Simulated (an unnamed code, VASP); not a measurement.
# Rb2VF6: PBEsol and r²SCAN

The system is a crystal of composition Rb2VF6. A relaxation of cell and atoms at the r²SCAN level (9 atoms, 6×6×6 k mesh) finished in 3.4 min in the unnamed code, on 2 threads of an Arm Neoverse N1, building on an earlier run.

Starting cell: 9 atoms, space group Fm-3m, edges of 5.894 Å, angles of 60°, 16.09 Å³ per atom. Relaxation of cell and atoms, run with the unnamed code. Further output: DOS, Bader charges, populations and fields on a grid. Settings: plane waves to 500 eV with PAW; a 6×6×6 k mesh; no spin polarisation; started from an earlier run. r²SCAN took 3.4 min on 2 threads of an Arm Neoverse N1. Result: relaxed volume 17.10 Å³/atom, no gap.

Another cell: 9 atoms, space group Fm-3m, edges of 5.995 Å, angles of 60°, 16.93 Å³ per atom. Single point with forces, stress and populations, computed with VASP 6.6.1. Settings: plane waves to 1350 eV with PAW (F_h, Rb_sv, V_sv); a 4×4×4 k mesh; spin-polarised; PBEsol. Result: no gap, pressure −0.4 GPa, largest force 0.127 eV/Å, net moment 1.00 μB.

The r²SCAN run was launched with `dft run input.yaml --threads 2 --pin off --max-ram 2560MiB --backend cpu --events-out ev --progress --plain --runs-dir out`.

Each time is the wall time of a single run on a shared host, where other jobs can slow it. The times of the unnamed code are those of a development build of December 2026. The results hold for the settings shown, and need not be converged.
